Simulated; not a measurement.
# How long does RPA@PBE take for PbTe2?

PbTe2 has 3 atoms, and is taken here as neutral and with spin multiplicity 3, which need not be its ground state. A run at the RPA@PBE/def2-TZVP level (150 basis functions) finished in 5.5 s, on 4 threads of an Arm Neoverse V1, building on an earlier run. Every run below took under ten seconds.

Neighbour distances: Pb–Te 3.04 Å, Te–Te 2.67 Å. Single points, run with an electronic-structure code. Settings: def2-TZVP (150 functions); unrestricted; no search from other starts; core potential; started from an earlier run. Each one ran with 4 threads of an Arm Neoverse V1.

| Method | Energy (hartree) | Correlation energy (hartree) | Wall time | Notes |
| --- | --- | --- | --- | --- |
| LDA | −727.97515 | – | 1.1 s |  |
| PBE-D4 | −729.02946 | – | 1.9 s |  |
| B97M-V | −728.96707 | – | 8.5 s |  |
| r²SCAN-D4 | −729.30294 | – | 4.6 s |  |
| B3LYP-D4 | −729.25178 | – | 3.0 s |  |
| HSE06-D4 | −729.02428 | – | 3.4 s |  |
| PBE0-D4 | −729.02751 | – | 3.4 s |  |
| MP2 | −727.21280 | −1.29035 | 3.7 s | 12 frozen orbitals |
| RPA@PBE | −727.48513 | −1.60744 | 5.5 s | 12 frozen orbitals |

No ratio to PBE-D4 is drawn for the higher levels, because of a start from an earlier run.

The RPA@PBE run was launched with `dft run in.yaml --threads 4 --pin off --events-out ev --progress --plain --max-ram 3916MiB`.

Each time is the wall time of a single run on a host shared with other jobs, which makes it rough. The program was a development build of December 2026, and later builds may differ in speed. The results hold for the settings shown, and need not be converged.
